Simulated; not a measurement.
# The cost of calculations on ZrSi

ZrSi has 2 atoms, and is taken here as neutral and with spin multiplicity 7, which need not be its ground state. A run at the CCSDT(Q)/def2-TZVPP level (98 basis functions) finished in 21 s, on one NVIDIA H100 GPU and 2 threads of an AMD EPYC 7R13 (Zen 3).

Neighbour distances: Zr–Si 2.52 Å. Single points, run with an electronic-structure code. Settings: core potential.

| Method | Basis | Energy (hartree) | Correlation energy (hartree) | Wall time | Hardware | Notes |
| --- | --- | --- | --- | --- | --- | --- |
| PBE | def2-TZVPP (98 functions) | −336.20616 | – | 9.5 s | 1 × NVIDIA H100 + 2 threads, AMD EPYC 7R13 (Zen 3) | unrestricted |
| r²SCAN | def2-TZVPP (98 functions) | −336.34160 | – | 9.0 s | 1 × NVIDIA H100 + 2 threads, AMD EPYC 7R13 (Zen 3) | unrestricted |
| HF | def2-TZVPP (98 functions) | −335.34632 | – | 9.0 s | 1 thread, AMD EPYC 7R13 (Zen 3) | unrestricted |
| B3LYP | def2-TZVPP (98 functions) | −336.36501 | – | 7.0 s | 1 × NVIDIA H100 + 2 threads, AMD EPYC 7R13 (Zen 3) | unrestricted |
| PBE0 | def2-TZVPP (98 functions) | −336.21032 | – | 2.9 s | 1 × NVIDIA H100 + 2 threads, AMD EPYC 7R13 (Zen 3) | unrestricted |
| ωB97M-V | def2-TZVPP (98 functions) | −336.22558 | – | 7.5 s | 1 × NVIDIA H100 + 2 threads, AMD EPYC 7R13 (Zen 3) | unrestricted |
| B2PLYP | def2-TZVPP (98 functions) | −336.05038 | – | 3.8 s | 1 × NVIDIA H100 + 2 threads, AMD EPYC 7R13 (Zen 3) | 9 frozen orbitals; unrestricted |
| RPA@PBE | def2-TZVPP (98 functions) | −335.59499 | −0.28126 | 5.5 s | 1 × NVIDIA H100 + 2 threads, AMD EPYC 7R13 (Zen 3) | 9 frozen orbitals; unrestricted |
| CCSD(T) | def2-TZVPP (98 functions) | −335.48467 | −0.13835 | 12 s | 1 × NVIDIA H100 + 2 threads, AMD EPYC 7R13 (Zen 3) | 9 frozen orbitals; unrestricted |
| CCSD(T) | def2-QZVPP (151 functions) | −335.50020 | −0.14418 | 79 s | 1 × NVIDIA H100 + 2 threads, AMD EPYC 7R13 (Zen 3) | 9 frozen orbitals; unrestricted |
| CCSDT(Q) | def2-TZVPP (98 functions) | −335.48652 | −0.14019 | 21 s | 1 × NVIDIA H100 + 2 threads, AMD EPYC 7R13 (Zen 3) | 9 frozen orbitals; unrestricted |
| CCSDTQ | def2-SVP (49 functions) | −335.34223 | −0.11367 | 1.7 min | 1 × NVIDIA H100 + 2 threads, AMD EPYC 7R13 (Zen 3) | 9 frozen orbitals; restricted open-shell |

No ratio to PBE/def2-TZVPP is drawn for the higher levels, because of different settings or searches for a lower state. CCSDT(Q)/def2-TZVPP lies 1.85 millihartree below CCSD(T)/def2-TZVPP. The T1 diagnostic reaches 0.073, so coupled cluster is less dependable here than usual.

The CCSDT(Q)/def2-TZVPP run was launched with `dft run in.yaml --threads 2 --pin off --events-out ev --progress --plain --max-ram 16896MiB --backend cuda --devices 0, --max-vram 18GiB`.

Each time is the wall time of a single run on a shared host, where other jobs can slow it. Other jobs may have used the GPU too. The program was a development build of December 2026, and later builds may differ in speed. Unless noted, its times include a search for a lower state from other starts. Results belong to these settings; their convergence is not shown here.
